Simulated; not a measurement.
# The cost of calculations on Zn96O96F

The system is a supercell of composition Zn96O96F with a charge of −1 per cell. A run at the HSE06 level (193 atoms, 1×1×1 k mesh) took 6.9 min, on one NVIDIA H100 GPU and 4 threads of an AMD EPYC 7R13 (Zen 3). Every run below took under ten minutes.

Cell: 193 atoms, edges of 12.920, 16.783 and 10.429 Å, angles of 90°, 11.72 Å³ per atom. Single points with forces, populations and analysis of states, computed with an electronic-structure code. Settings: no spin polarisation. Each run used one NVIDIA H100 GPU and 4 threads of an AMD EPYC 7R13 (Zen 3).

| Method | Basis | k mesh | Gap (eV) | Largest force (eV/Å) | Wall time | Notes |
| --- | --- | --- | --- | --- | --- | --- |
| PBE | PAW, 420 eV | 1×1×1 shifted | 1.57 | 0.090 | 24 s | symmetry off |
| PBEsol | PAW, 420 eV | 1×1×1 | 0.69 | 0.014 | 22 s |  |
| r²SCAN | PAW, 500 eV | 1×1×1 shifted | 1.95 | 0.090 | 37 s | symmetry off |
| HSE06 | PAW, 420 eV | 1×1×1 | 2.52 | 0.130 | 6.9 min |  |

No ratio to PBE is drawn for r²SCAN or HSE06, since the runs differ in settings. The gap is 1.83 eV wider with HSE06 than with PBEsol.

The HSE06 run was launched with `dft run in.yaml --threads 4 --pin off --max-ram 61750MiB --runs-dir r --events-out ev --progress --plain --backend cuda --devices 0, --max-vram 37GiB`.

Times are wall-clock times, each measured once on a host shared with other jobs, which makes it rough. Other jobs may have used the GPU too. The times of the program are those of a development build of December 2026. Gaps lie between the cell's highest filled and lowest empty level on the k mesh. Results belong to these settings; their convergence is not shown here.
